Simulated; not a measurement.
# The cost of calculations on C2H7NS2

C2H7NS2 (SMILES CNC(S)S) has 12 atoms, and is taken here as neutral and with spin multiplicity 1. A run at the CCSD(T)/def2-TZVPP level (275 basis functions) finished in 2.4 min, on 4 threads of an Intel Xeon Platinum 8375C (Ice Lake).

Neighbour distances include: C–S 1.82 to 1.86 Å, C–N 1.42 to 1.45 Å, S–H 1.34 Å, N–H 1.01 Å. Single points, computed with an electronic-structure code. Each one ran with 4 threads of an Intel Xeon Platinum 8375C (Ice Lake).

| Method | Basis | Energy (hartree) | Correlation energy (hartree) | HOMO–LUMO gap (eV) | Dipole (D) | Wall time | Notes |
| --- | --- | --- | --- | --- | --- | --- | --- |
| PBE-D4 | def2-TZVPP (275 functions) | −931.11529 | – | 4.50 | 2.74 | 3.5 s | also forces |
| r²SCAN-D4 | def2-TZVPP (275 functions) | −931.48926 | – | 5.07 | 2.85 | 5.0 s | also forces |
| PBE0-D4 | def2-TZVPP (275 functions) | −931.19351 | – | 6.73 | – | 4.2 s |  |
| ωB97M-V | def2-TZVPP (275 functions) | −931.51054 | – | 10.75 | 2.64 | 13 s | also forces |
| ωB97X-V | def2-TZVPP (275 functions) | −931.46243 | – | 11.17 | – | 8.5 s |  |
| B2PLYP | def2-TZVPP (275 functions) | −931.24577 | – | – | – | 8.0 s | 13 frozen orbitals |
| MP2 | def2-QZVPP (521 functions) | −930.39399 | −0.99185 | – | – | 30 s | 13 frozen orbitals |
| CCSD(T) | def2-TZVPP (275 functions) | −930.39591 | −1.02280 | – | – | 2.4 min | 13 frozen orbitals |

On like hardware and at like settings, r²SCAN-D4/def2-TZVPP took about 1.4 times as long as PBE-D4/def2-TZVPP, and ωB97M-V/def2-TZVPP about 3.6 times. No ratio to PBE-D4/def2-TZVPP is drawn for the other higher levels, since the runs differ in settings.

The CCSD(T)/def2-TZVPP run was launched with `dft run in.yaml --threads 4 --pin off --events-out ev --progress --plain --max-ram 10444MiB`.

Each time is the wall time of a single run on a host shared with other jobs, which makes it rough. The program was a development build of December 2026, and later builds may differ in speed. Unless noted, its times include a search for a lower state from other starts. Results belong to these settings; their convergence is not shown here.
